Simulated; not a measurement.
The cost of calculations on C4H10

C4H10 has 14 atoms, and is taken here with a charge of +1 and with spin multiplicity 2. A run at the CCSD(T)/def2-TZVPP level (264 basis functions) finished in 37 s, on one NVIDIA H100 GPU and 2 threads of an AMD EPYC 7R13 (Zen 3). Every run below took under five minutes.

Neighbour distances: C–C 1.52 Å, C–H 1.09 to 1.10 Å. Single points, run with an electronic-structure code. Settings: unrestricted.

Method     Basis                       Energy (hartree)  Correlation energy (hartree)  Wall time  Hardware                                            Notes
PBE-D4     def2-TZVPP (264 functions)  −157.88675        –                             58 s       2 threads, AMD EPYC 7R13 (Zen 3)
r²SCAN-D4  def2-TZVPP (264 functions)  −158.00714        –                             2.0 min    2 threads, AMD EPYC 7R13 (Zen 3)
B3LYP-D4   def2-TZVPP (264 functions)  −158.12496        –                             96 s       2 threads, AMD EPYC 7R13 (Zen 3)
PBE0-D4    def2-TZVPP (264 functions)  −157.90687        –                             2.1 min    2 threads, AMD EPYC 7R13 (Zen 3)
ωB97M-V    def2-TZVPP (264 functions)  −157.98886        –                             2.9 min    2 threads, AMD EPYC 7R13 (Zen 3)
B2PLYP     def2-TZVPP (264 functions)  −157.93470        –                             88 s       2 threads, AMD EPYC 7R13 (Zen 3)                    4 frozen orbitals
MP2        def2-QZVPP (528 functions)  −157.69150        −0.72534                      41 s       1 × NVIDIA H100 + 2 threads, AMD EPYC 7R13 (Zen 3)  4 frozen orbitals
CCSD(T)    def2-TZVPP (264 functions)  −157.72757        −0.76954                      37 s       1 × NVIDIA H100 + 2 threads, AMD EPYC 7R13 (Zen 3)  4 frozen orbitals

No ratio to PBE-D4/def2-TZVPP is drawn for the higher levels, because of different hardware or settings or searches for a lower state.

The CCSD(T)/def2-TZVPP run was launched with:
    dft run in.yaml --threads 2 --pin off --events-out ev --progress --plain --max-ram 32768MiB --backend cuda --devices 0, --max-vram 18GiB

Times are wall-clock times, each measured once on a shared host, where other jobs can slow it. Other jobs may have used the GPU too. The times of the program are those of a development build of December 2026. Unless noted, its times include a search for a lower state from other starts. Results belong to these settings; their convergence is not shown here.
